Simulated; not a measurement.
# How long does CCSD(T) take for AlTe3?

AlTe3 has 4 atoms, and is taken here as neutral and with spin multiplicity 2. A run at the CCSD(T)/def2-SVP level (96 basis functions) needed 38 s, on 4 threads of an Arm Neoverse V1, building on an earlier run. Every run below took under a minute.

Neighbour distances: Te–Te 2.81 Å, Al–Te 2.42 to 2.60 Å. Single points, run with an electronic-structure code. Settings: unrestricted; no search from other starts. Each one ran with 4 threads of an Arm Neoverse V1.

| Method | Basis | Energy (hartree) | Correlation energy (hartree) | Dipole (D) | Wall time | Notes |
| --- | --- | --- | --- | --- | --- | --- |
| PBE-D4 | def2-TZVP (187 functions) | −1046.48950 | – | 2.25 | 7.5 s | core potential; started from an earlier run; also forces |
| r²SCAN-D4 | def2-TZVP (187 functions) | −1046.92059 | – | – | 16 s | core potential; started from an earlier run |
| HF | STO-3G (90 functions) | −19880.51690 | – | – | 5.5 s |  |
| PBE0-D4 | def2-TZVP (187 functions) | −1046.55235 | – | – | 16 s | core potential; started from an earlier run |
| r²SCAN0-D4 | def2-TZVP (187 functions) | −1046.82610 | – | – | 41 s | core potential; started from an earlier run |
| ωB97X-V | def2-TZVP (187 functions) | −1046.51763 | – | – | 53 s | core potential; started from an earlier run |
| MP2 | def2-TZVP (187 functions) | −1044.46677 | −1.41283 | – | 9.5 s | 17 frozen orbitals; core potential; started from an earlier run |
| RPA@PBE | def2-TZVP (187 functions) | −1044.81976 | −1.84715 | – | 13 s | 17 frozen orbitals; core potential; started from an earlier run |
| CCSD(T) | def2-SVP (96 functions) | −1043.35749 | −0.41933 | – | 38 s | 17 frozen orbitals; core potential; started from an earlier run |

No ratio to PBE-D4/def2-TZVP is drawn for the higher levels, since the runs differ in settings.

The CCSD(T)/def2-SVP run was launched with `dft run in.yaml --threads 4 --pin off --events-out ev --progress --plain --max-ram 4787MiB`.

Each time is the wall time of a single run on a host shared with other jobs, which makes it rough. The program was a development build of December 2026, and later builds may differ in speed. The results hold for the settings shown, and need not be converged.
